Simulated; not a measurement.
What HF and r²SCAN cost for CH3BMgSi

CH3BMgSi has 7 atoms, and is taken here as neutral and with spin multiplicity 1. A run at the r²SCAN-D4/def2-SVP level (79 basis functions) took 3.9 s, on 1 thread of an Intel Xeon at 2.5 GHz (Skylake/Cascade Lake).

Neighbour distances include: Mg–Si 2.45 Å, Si–C 1.77 Å, B–C 1.35 Å, Si–H 1.53 Å. Single points, run with an electronic-structure code. Each run used 1 thread of an Intel Xeon at 2.5 GHz (Skylake/Cascade Lake).

Method     Basis                    Energy (hartree)  Wall time  Notes
r²SCAN-D4  def2-SVP (79 functions)  −553.89421        3.9 s      no search from other starts
HF         STO-3G (31 functions)    −546.00382        0.56 s

No cost ratio is given, since the runs differ in settings.

The r²SCAN-D4/def2-SVP run was launched with:
    dft run input.yaml --threads 1 --pin off --max-ram 2610MiB --events-out events.jsonl --progress --plain --runs-dir runs

Each time is the wall time of a single run on a shared host, where other jobs can slow it. The times of the program are those of a development build of December 2026. Unless noted, its times include a search for a lower state from other starts. Results belong to these settings; their convergence is not shown here.
